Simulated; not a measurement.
# C2H4BNS: results and run times by method

C2H4BNS (SMILES B1C=NCS1) has 9 atoms, and is taken here as neutral and with spin multiplicity 1. A run at the CCSD(T)/def2-TZVPP level (222 basis functions) needed 37 s, on 2 threads of an AMD EPYC 9B45 (Zen 5).

Neighbour distances include: C–S 1.84 Å, B–S 1.76 Å, C–N 1.28 to 1.42 Å, B–C 1.57 Å. Single points, computed with an electronic-structure code. Each run used 2 threads of an AMD EPYC 9B45 (Zen 5).

| Method | Basis | Energy (hartree) | Correlation energy (hartree) | HOMO–LUMO gap (eV) | Dipole (D) | Wall time | Notes |
| --- | --- | --- | --- | --- | --- | --- | --- |
| LDA | def2-TZVPP (222 functions) | −553.67921 | – | 3.30 | – | 0.70 s |  |
| revPBE-D4 | def2-TZVPP (222 functions) | −556.40544 | – | 3.42 | – | 1.1 s |  |
| B97M-V | def2-TZVPP (222 functions) | −556.39780 | – | 4.06 | – | 4.0 s |  |
| r²SCAN-D4 | def2-TZVPP (222 functions) | −556.37465 | – | 3.85 | 0.45 | 2.4 s | also forces |
| HSE06-D4 | def2-TZVPP (222 functions) | −556.15142 | – | 4.96 | – | 1.7 s |  |
| PBE0-D4 | def2-TZVPP (222 functions) | −556.16809 | – | 5.75 | – | 1.6 s |  |
| r²SCAN0-D4 | def2-TZVPP (222 functions) | −556.35037 | – | 6.04 | – | 2.5 s |  |
| PBE-QIDH | def2-TZVPP (222 functions) | −556.04779 | – | – | – | 3.2 s | 9 frozen orbitals |
| MP2 | def2-QZVPP (418 functions) | −555.66870 | −0.84674 | – | – | 12 s | 9 frozen orbitals |
| RPA@PBE | def2-TZVPP (222 functions) | −556.04235 | −1.29565 | – | – | 2.7 s | 9 frozen orbitals |
| CCSD(T) | def2-TZVPP (222 functions) | −555.67204 | −0.86797 | – | – | 37 s | 9 frozen orbitals |

On like hardware and at like settings, PBE-QIDH/def2-TZVPP took about 3.0 times as long as revPBE-D4/def2-TZVPP, RPA@PBE/def2-TZVPP about 2.6 times and CCSD(T)/def2-TZVPP about 35 times. No ratio to revPBE-D4/def2-TZVPP is drawn for r²SCAN-D4/def2-TZVPP or MP2/def2-QZVPP, since the runs differ in settings.

The CCSD(T)/def2-TZVPP run was launched with `dft run in.yaml --threads 2 --pin off --events-out ev --progress --plain --max-ram 4352MiB`.

Each time is the wall time of a single run on a shared host, where other jobs can slow it. The times of the program are those of a development build of December 2026. Unless noted, its times include a search for a lower state from other starts. Results belong to these settings; their convergence is not shown here.
